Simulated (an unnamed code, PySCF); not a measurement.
Si2H4O4Cl4 at 9 levels of theory: results, times and hardware

Si2H4O4Cl4 has 14 atoms, and is taken here as neutral and with spin multiplicity 1. A run at the CCSD(T)/def2-SVP level (184 basis functions) took 5.2 min in PySCF, on 4 threads of an AMD EPYC 9R45 (Zen 5).

Neighbour distances: Si–Cl 2.06 to 2.24 Å, Si–O 1.62 to 1.83 Å, O–H 0.96 to 0.98 Å. Single points, run with PySCF 2.14.0. Settings: density fitting. Each run used 4 threads of an AMD EPYC 9R45 (Zen 5).

Method     Basis                       Energy (hartree)  Correlation energy (hartree)  HOMO–LUMO gap (eV)  Dipole (D)  Wall time  Notes
PBE-D4     def2-TZVPP (432 functions)  −2722.37622       –                             5.04                3.45        32 s
SVWN5      def2-TZVPP (432 functions)  −2713.39515       –                             4.92                3.36        22 s
r²SCAN-D4  def2-TZVPP (432 functions)  −2723.42238       –                             5.73                3.59        50 s
B3LYP-D4   def2-TZVPP (432 functions)  −2723.84124       –                             6.85                3.51        27 s
PBE0-D4    def2-TZVPP (432 functions)  −2722.57514       –                             7.41                3.55        27 s
ωB97M-V    def2-TZVPP (432 functions)  −2723.53194       –                             11.60               3.56        83 s
B2PLYP     def2-TZVPP (432 functions)  −2722.77686       –                             –                   –           23 s       34 frozen orbitals
MP2        def2-TZVPP (432 functions)  −2720.23264       −1.96787                      –                   –           8.7 s      34 frozen orbitals
CCSD(T)    def2-SVP (184 functions)    −2718.59369       −1.57131                      –                   –           5.2 min    34 frozen orbitals

On like hardware and at like settings, r²SCAN-D4/def2-TZVPP took about 1.6 times as long as PBE-D4/def2-TZVPP, and PBE0-D4/def2-TZVPP about 0.83 times. A ratio under one can come from fewer iterations or a quieter host. No ratio to PBE-D4/def2-TZVPP is drawn for some of the others, because of different settings or possibly different loads on the hosts.

Another geometry was used too. Neighbour distances: Si–Cl 2.21 to 2.25 Å, Si–O 1.65 to 1.88 Å, O–H 0.95 to 0.97 Å. Single point with forces, run with the unnamed code. Settings: def2-TZVPP (432 functions), ωB97M-V on one NVIDIA H100 GPU and 4 threads of an AMD EPYC 7R13 (Zen 3). Result: energy −2723.45856 hartree, dipole 5.21 D.

The CCSD(T)/def2-SVP run was launched with:
    python input.py

Times are wall-clock times, each measured once on a host shared with other jobs, which makes it rough. The unnamed code was a development build of December 2026. Results belong to these settings; their convergence is not shown here.
